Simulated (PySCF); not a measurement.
# How long does PBE0 take for C6H6F4?

C6H6F4 has 16 atoms, and is taken here as neutral and with spin multiplicity 1. An NMR calculation at the PBE0/pcSseg-1 level (200 basis functions) took 25 s in PySCF, on 1 thread of an Arm Neoverse V2.

Neighbour distances: C–F 1.34 Å, C–C 1.49 to 1.82 Å, C–H 1.10 Å. NMR calculations, computed with PySCF 2.14.0 (with in-house routines). Settings: pcSseg-1 (200 functions); density fitting. Hardware for each run: 1 thread of an Arm Neoverse V2.

| Method | Mean C shielding (ppm) | Mean H shielding (ppm) | HOMO–LUMO gap (eV) | Wall time | Notes |
| --- | --- | --- | --- | --- | --- |
| PBE0 | 118.8 | 29.12 | 11.05 | 25 s | continuum solvent, chloroform |
| ωB97X-D | 118.9 | 29.41 | 14.63 | 33 s |  |

No cost ratio is given, since the runs differ in settings.

Each time is the wall time of a single run on a host shared with other jobs, which makes it rough. The results hold for the settings shown, and need not be converged.
